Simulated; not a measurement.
# TiCr2: results and run times by method

The system is a crystal of composition TiCr2. A relaxation of cell and atoms at the r²SCAN level (6 atoms, 4×4×4 k mesh) took 2.5 min, on 1 thread of an Arm Neoverse V2. Every run below took under five minutes.

Starting cell: 6 atoms, space group Pn-3m, edges of 4.390 Å, angles of 90°, 14.10 Å³ per atom. Relaxations of cell and atoms, computed with an electronic-structure code. Further output: populations. Settings: a 4×4×4 k mesh; spin-polarised.

| Method | Basis | Relaxed volume (Å³/atom) | Gap (eV) | Net moment (μB) | Wall time | Hardware |
| --- | --- | --- | --- | --- | --- | --- |
| PBE | PAW, 420 eV | 20.10 | none | 10.04 | 24 s | 1 thread, AMD EPYC 9B45 (Zen 5) |
| r²SCAN | PAW, 500 eV | 20.13 | none | 11.71 | 2.5 min | 1 thread, Arm Neoverse V2 |

No cost ratio is given, since the runs differ in hardware and settings.

The r²SCAN run was launched with `dft run input.yaml --threads 1 --pin off --max-ram 3072MiB --backend cpu --events-out ev --progress --plain --runs-dir out`.

Times are wall-clock times, each measured once on a host shared with other jobs, which makes it rough. The times of the program are those of a development build of December 2026. Some runs may not have reached the lowest state. The results hold for the settings shown, and need not be converged.
